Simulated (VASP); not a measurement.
# Ba2CuHO6 at 2 levels of theory: results, times and hardware

The system is a crystal of composition Ba2CuHO6. A run at the r²SCAN+U level (10 atoms, 4×4×4 k mesh) took 5.6 min in VASP, with 1 MPI rank on an Intel Xeon Platinum 8488C (Sapphire Rapids). Every run below took under ten minutes.

Cell: 10 atoms, space group I4/m, edges of 5.382, 5.382 and 5.650 Å, angles of 61.6°, 61.6° and 90°, 12.10 Å³ per atom. Single point with forces and stress, computed with VASP 6.6.1. Settings: plane waves to 520 eV with PAW (Ba_sv, Cu, H, O); a 4×4×4 k mesh; no spin polarisation. r²SCAN+U (U = 3.79 eV on Cu) took 5.6 min with 1 MPI rank on an Intel Xeon Platinum 8488C (Sapphire Rapids). Result: no gap, pressure −0.5 GPa, largest force 1.275 eV/Å.

The forces show that the atoms are well away from equilibrium. The time of r²SCAN+U includes a first step with PBE, which took 2.6 min.

Another cell: 10 atoms, space group I4/m, edges of 5.487, 5.487 and 5.760 Å, angles of 61.6°, 61.6° and 90°, 12.82 Å³ per atom. Single point with forces and stress, run with VASP 6.6.1. Settings: plane waves to 600 eV with PAW (Ba_sv, Cu, H, O); a 6×6×6 k mesh; no spin polarisation. PBE took 7.8 min with 1 MPI rank on an AMD EPYC (Zen 5). Result: no gap, pressure −2.7 GPa, largest force 1.109 eV/Å.

The forces show that the atoms are well away from equilibrium.

Each step of the r²SCAN+U run was launched with `mpirun -np 1 vasp_std > vasp.out`.

Each time is the wall time of a single run on a shared host, where other jobs can slow it. Results belong to these settings; their convergence is not shown here.
